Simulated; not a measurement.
# Timings for NiAl3: PBE, PBE0 and more

NiAl3 has 4 atoms, and is taken here with a charge of −1 and with spin multiplicity 3, which need not be its ground state. A run at the PBE0-D4/def2-TZVPD level (177 basis functions) needed 1.8 min, on 2 threads of an Arm Neoverse V2. Every run below took under five minutes.

Neighbour distances: Ni–Al 2.22 Å, Al–Al 2.66 Å. Single points, run with an electronic-structure code. Settings: def2-TZVPD (177 functions); unrestricted; no search from other starts. Each one ran with 2 threads of an Arm Neoverse V2.
- PBE-D4 (started from an earlier run): 23 s; energy −2235.09649 hartree
- r²SCAN-D4 (started from an earlier run): 64 s; energy −2235.61236 hartree
- PBE0-D4: 1.8 min; energy −2235.10035 hartree

No ratio to PBE-D4 is drawn for r²SCAN-D4 or PBE0-D4, because of different settings or a start from an earlier run. The highest filled level lies above zero in at least one run, where the extra charge is then held only by the finite basis.

The PBE0-D4 run was launched with `dft run in.yaml --threads 2 --pin off --events-out ev --progress --plain --max-ram 4352MiB`.

Times are wall-clock times, each measured once on a host shared with other jobs, which makes it rough. The program was a development build of December 2026, and later builds may differ in speed. The results hold for the settings shown, and need not be converged.
